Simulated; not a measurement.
# C2HBNaO: results and run times by method

C2HBNaO has 6 atoms, and is taken here with a charge of −1 and with spin multiplicity 1. A run at the r²SCAN-D4/def2-SVPD level (109 basis functions) finished in 2.1 s, on 2 threads of an Arm Neoverse V1. Every run below took under ten seconds.

Neighbour distances include: Na–C 2.27 to 2.59 Å, B–O 1.22 Å, C–C 1.24 Å, B–C 1.46 Å. Single points, run with an electronic-structure code. Each run used 2 threads of an Arm Neoverse V1.

| Method | Basis | Energy (hartree) | Wall time | Notes |
| --- | --- | --- | --- | --- |
| r²SCAN-D4 | def2-SVPD (109 functions) | −338.86966 | 2.1 s | no search from other starts |
| HF | STO-3G (30 functions) | −333.21628 | 0.10 s |  |

No cost ratio is given, since the runs differ in settings.

The r²SCAN-D4/def2-SVPD run was launched with `dft run input.yaml --threads 2 --pin off --max-ram 4350MiB --events-out events.jsonl --progress --plain --runs-dir runs`.

Each time is the wall time of a single run on a shared host, where other jobs can slow it. The times of the program are those of a development build of December 2026. Unless noted, its times include a search for a lower state from other starts. The results hold for the settings shown, and need not be converged.
